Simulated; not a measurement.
# Al2H3S: results and run times by method

Al2H3S (SMILES [AlH2][Al][SH]) has 6 atoms, and is taken here as neutral and with spin multiplicity 2. A run at the CCSD(T)/def2-TZVPP level (168 basis functions) finished in 45 s, on 2 threads of an Arm Neoverse V2.

Neighbour distances: Al–S 2.20 Å, Al–Al 2.56 Å, S–H 1.34 Å, Al–H 1.59 Å. Single points, computed with an electronic-structure code. Settings: def2-TZVPP (168 functions); unrestricted. Hardware for each run: 2 threads of an Arm Neoverse V2.
- PBE-D4: 2.6 s; energy −884.42622 hartree
- r²SCAN-D4: 7.5 s; energy −884.78755 hartree
- B3LYP-D4: 3.9 s; energy −884.94284 hartree
- PBE0-D4: 4.0 s; energy −884.50435 hartree
- ωB97M-V: 14 s; energy −884.79801 hartree
- CCSD(T) (15 frozen orbitals): 45 s; energy −883.51488 hartree, correlation energy −0.37092 hartree

No ratio to PBE-D4 is drawn for the higher levels, because of different settings or searches for a lower state.

The CCSD(T) run was launched with `dft run in.yaml --threads 2 --pin off --events-out ev --progress --plain --max-ram 4352MiB`.

Times are wall-clock times, each measured once on a host shared with other jobs, which makes it rough. The program was a development build of December 2026, and later builds may differ in speed. Unless noted, its times include a search for a lower state from other starts. Results belong to these settings; their convergence is not shown here.
